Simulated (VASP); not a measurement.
# Timings for Sr: PBE, r²SCAN and more

The system is a crystal of composition Sr. A run at the r²SCAN level (4 atoms, 4×4×4 k mesh) took 7.8 min in VASP, with 1 MPI rank on an AMD EPYC 7R13 (Zen 3).

Cell: 4 atoms, space group I4/mcm, edges of 6.883 Å, angles of 105.7°, 105.7° and 117.4°, 61.85 Å³ per atom. Single points with forces and stress, run with VASP 6.6.1. Settings: plane waves to 520 eV with PAW (Sr_sv); no spin polarisation.
- PBE (5×5×5 mesh; also fields on a grid): 1.9 min with 1 MPI rank on an AMD EPYC 9R45 (Zen 5); no gap, pressure −0.3 GPa, largest force 0.125 eV/Å
- PBEsol (4×4×4 mesh; also fields on a grid): 2.4 min with 1 MPI rank on an Intel Xeon Platinum 8259CL (Cascade Lake); no gap, pressure −0.9 GPa, largest force 0.101 eV/Å
- r²SCAN (4×4×4 mesh): 7.8 min with 1 MPI rank on an AMD EPYC 7R13 (Zen 3); no gap, pressure −0.1 GPa, largest force 0.169 eV/Å

No ratio to PBE is drawn for r²SCAN, since the runs differ in hardware and settings. The time of r²SCAN includes a first step with PBE, which took 64 s.

Each step of the r²SCAN run was launched with `mpirun -np 1 vasp_std > vasp.out`.

Times are wall-clock times, each measured once on a shared host, where other jobs can slow it. The results hold for the settings shown, and need not be converged.
